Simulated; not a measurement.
What PBE and CCSD(T) cost for Mn2O

Mn2O has 3 atoms, and is taken here as neutral and with spin multiplicity 1. A run at the CCSD(T)/def2-TZVPP level (159 basis functions) needed 46 s, on 4 threads of an Arm Neoverse V2, building on an earlier run. Every run below took under a minute.

Neighbour distances: Mn–Mn 3.28 Å, Mn–O 1.64 Å. Single points, computed with an electronic-structure code. Settings: no search from other starts. Hardware for each run: 4 threads of an Arm Neoverse V2.

Method     Basis                       Energy (hartree)  Correlation energy (hartree)  HOMO–LUMO gap (eV)  Wall time  Notes
PBE-D4     def2-TZVP (121 functions)   −2376.53042       –                             –                   12 s       started from an earlier run
revPBE-D4  def2-TZVP (121 functions)   −2376.84878       –                             –                   20 s       started from an earlier run
r²SCAN-D4  def2-TZVP (121 functions)   −2376.91905       –                             0.22                13 s       started from an earlier run
HF         def2-TZVP (121 functions)   −2374.02197       –                             7.79                4.1 s      started from an earlier run
B3LYP-D4   6-31G (63 functions)        −2376.68198       –                             2.17                6.0 s
BHLYP-D4   def2-TZVP (121 functions)   −2376.83091       –                             4.20                22 s       started from an earlier run
HSE06-D4   def2-TZVP (121 functions)   −2376.41647       –                             1.77                15 s       started from an earlier run
MP2        def2-TZVP (121 functions)   −2375.20220       −1.18020                      –                   11 s       11 frozen orbitals; started from an earlier run
CCSD(T)    def2-TZVPP (159 functions)  −2375.45458       −1.42500                      –                   46 s       11 frozen orbitals; started from an earlier run

No ratio to PBE-D4/def2-TZVP is drawn for the higher levels, because of different settings or a start from an earlier run. The T1 diagnostic reaches 0.049, so coupled cluster is less dependable here than usual.

The CCSD(T)/def2-TZVPP run was launched with:
    dft run in.yaml --threads 4 --pin off --events-out ev --progress --plain --max-ram 3916MiB

Times are wall-clock times, each measured once on a host shared with other jobs, which makes it rough. The times of the program are those of a development build of December 2026. The results hold for the settings shown, and need not be converged.
